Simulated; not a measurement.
Cd7ZnTe8 at 2 levels of theory: results, times and hardware

The system is a periodic cell of composition Cd7ZnTe8. A run at the HSE06 level (64 atoms, 1×1×1 shifted k mesh) took 3.0 min, on one NVIDIA H100 GPU and 4 threads of an AMD EPYC 7R13 (Zen 3). Every run below took under five minutes.

Cell: 64 atoms, edges of 12.870 Å, angles of 90°, 33.31 Å³ per atom. Single point with forces, populations, fields on a grid and analysis of states, run with an electronic-structure code. Settings: plane waves to 420 eV with PAW; a 1×1×1 shifted k mesh; no spin polarisation; symmetry off. HSE06 took 3.0 min on one NVIDIA H100 GPU and 4 threads of an AMD EPYC 7R13 (Zen 3). Result: gap 2.66 eV, largest force 0.068 eV/Å.

Starting cell: 64 atoms, space group P1, edges of 12.877 Å, angles of 90°, 33.36 Å³ per atom. Relaxation of the atoms and part of the cell, run with an electronic-structure code. Further output: populations and fields on a grid. Settings: plane waves to 420 eV with PAW; a 1×1×1 shifted k mesh; no spin polarisation; symmetry off. PBEsol took 38 s on one NVIDIA H100 GPU and 4 threads of an AMD EPYC 7R13 (Zen 3). Result: relaxed volume 33.31 Å³/atom, gap 1.74 eV.

The HSE06 run was launched with:
    dft run in.yaml --threads 4 --pin off --max-ram 61750MiB --runs-dir r --events-out ev --progress --plain --backend cuda --devices 0, --max-vram 37GiB

Each time is the wall time of a single run on a host shared with other jobs, which makes it rough. Other jobs may have used the GPU too. The program was a development build of December 2026, and later builds may differ in speed. Gaps are read on the k mesh, which can miss the band edges. The results hold for the settings shown, and need not be converged.
